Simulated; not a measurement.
# C5H3BrClF: results and run times by method

C5H3BrClF (SMILES FC1=C(Br)C=C(Cl)C1) has 11 atoms, and is taken here as neutral and with spin multiplicity 1. A run at the CCSD(T)/def2-SVP level (149 basis functions) took 47 s, on 4 threads of an Arm Neoverse V1. Every run below took under a minute.

Neighbour distances include: C–Br 1.87 Å, C–Cl 1.72 Å, C–F 1.32 Å, C–C 1.35 to 1.50 Å. Single points, computed with an electronic-structure code. Each one ran with 4 threads of an Arm Neoverse V1.

| Method | Basis | Energy (hartree) | Correlation energy (hartree) | Wall time | Notes |
| --- | --- | --- | --- | --- | --- |
| MP2 | def2-TZVPP (318 functions) | −3324.00712 | −1.49730 | 13 s | 20 frozen orbitals |
| CCSD(T) | def2-SVP (149 functions) | −3322.97742 | −1.27970 | 47 s | 20 frozen orbitals |

No cost ratio is given, since the runs differ in settings.

Another geometry was used too. Neighbour distances include: C–Br 1.88 Å, C–Cl 1.70 Å, C–F 1.33 Å, C–C 1.34 to 1.50 Å. Single point, computed with an electronic-structure code. Settings: def2-SVP (149 functions); no search from other starts. r²SCAN-D4 took 2.3 s on 4 threads of an Arm Neoverse V1. Result: energy −3325.62860 hartree.

The CCSD(T)/def2-SVP run was launched with `dft run input.yaml --threads 4 --pin off --max-ram 7830MiB --events-out events.jsonl --progress --plain --runs-dir runs`.

Times are wall-clock times, each measured once on a host shared with other jobs, which makes it rough. The times of the program are those of a development build of December 2026. Unless noted, its times include a search for a lower state from other starts. Results belong to these settings; their convergence is not shown here.
